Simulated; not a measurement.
How long does r²SCAN take for Sc6WO12?

The system is a crystal of composition Sc6WO12. A run at the r²SCAN level (19 atoms, 4×4×4 k mesh) took 54 s, on 2 threads of an Intel Xeon at 2.5 GHz (Skylake/Cascade Lake). Every run below took under five minutes.

Cell: 19 atoms, space group R-3, edges of 6.132 Å, angles of 98.9°, 11.64 Å³ per atom. Single points with forces, stress, populations and field gradients, run with an electronic-structure code. Settings: a 4×4×4 k mesh. Hardware for each run: 2 threads of an Intel Xeon at 2.5 GHz (Skylake/Cascade Lake).

Method   Basis                           Gap (eV)  Pressure (GPa)  Largest force (eV/Å)  Wall time  Notes
PBE+SOC  fully relativistic PAW, 420 eV  3.15      −1.1            0.012                 3.7 min    noncollinear spin
r²SCAN   PAW, 500 eV                     3.55      −5.2            0.286                 54 s       no spin polarisation

No ratio is drawn from the two times, since the runs differ in settings.

The r²SCAN run was launched with:
    dft run input.yaml --threads 2 --pin off --max-ram 5120MiB --backend cpu --events-out ev --progress --plain --runs-dir out

Each time is the wall time of a single run on a shared host, where other jobs can slow it. The times of the program are those of a development build of December 2026. With spin, its times can include a search for a lower state. Gaps are read on the k mesh, which can miss the band edges. The results hold for the settings shown, and need not be converged.
